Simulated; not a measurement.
# How long does CCSD(T) take for AlH2SO?

AlH2SO has 5 atoms, and is taken here as neutral and with spin multiplicity 2. A run at the CCSD(T)/def2-TZVPP level (143 basis functions) took 31 s, on 2 threads of an Arm Neoverse V2.

Neighbour distances: Al–S 2.18 Å, Al–O 1.69 Å, Al–H 1.57 Å, O–H 0.96 Å. Single points, computed with an electronic-structure code. Settings: def2-TZVPP (143 functions); unrestricted. Hardware for each run: 2 threads of an Arm Neoverse V2.

| Method | Energy (hartree) | Correlation energy (hartree) | Wall time | Notes |
| --- | --- | --- | --- | --- |
| PBE-D4 | −716.76576 | – | 3.9 s |  |
| r²SCAN-D4 | −717.06584 | – | 11 s |  |
| B3LYP-D4 | −717.20367 | – | 6.5 s |  |
| PBE0-D4 | −716.82132 | – | 6.0 s |  |
| ωB97M-V | −717.09352 | – | 25 s |  |
| CCSD(T) | −716.11945 | −0.50745 | 31 s | 11 frozen orbitals |

No ratio to PBE-D4 is drawn for the higher levels, because of different settings or searches for a lower state.

The CCSD(T) run was launched with `dft run in.yaml --threads 2 --pin off --events-out ev --progress --plain --max-ram 4352MiB`.

Times are wall-clock times, each measured once on a host shared with other jobs, which makes it rough. The times of the program are those of a development build of December 2026. Unless noted, its times include a search for a lower state from other starts. Results belong to these settings; their convergence is not shown here.
